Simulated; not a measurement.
# Timings for C5H4F3O: HF and r²SCAN

C5H4F3O (SMILES FC(F)(F)OC[c+]1cc1) has 13 atoms, and is taken here with a charge of +1 and with spin multiplicity 1. A run at the r²SCAN-D4/def2-SVP level (146 basis functions) finished in 2.0 s, on 4 threads of an Arm Neoverse V1. Every run below took under ten seconds.

Neighbour distances: C–F 1.30 to 1.35 Å, C–O 1.35 to 1.41 Å, C–C 1.37 to 1.44 Å, C–H 1.07 to 1.11 Å. Single points, computed with an electronic-structure code. Each run used 4 threads of an Arm Neoverse V1.

| Method | Basis | Energy (hartree) | Wall time | Notes |
| --- | --- | --- | --- | --- |
| r²SCAN-D4 | def2-SVP (146 functions) | −566.62122 | 2.0 s | no search from other starts |
| HF | STO-3G (49 functions) | −557.00983 | 0.20 s |  |

No cost ratio is given, since the runs differ in settings.

The r²SCAN-D4/def2-SVP run was launched with `dft run input.yaml --threads 4 --pin off --max-ram 7830MiB --events-out events.jsonl --progress --plain --runs-dir runs`.

Times are wall-clock times, each measured once on a host shared with other jobs, which makes it rough. The times of the program are those of a development build of December 2026. Unless noted, its times include a search for a lower state from other starts. The results hold for the settings shown, and need not be converged.
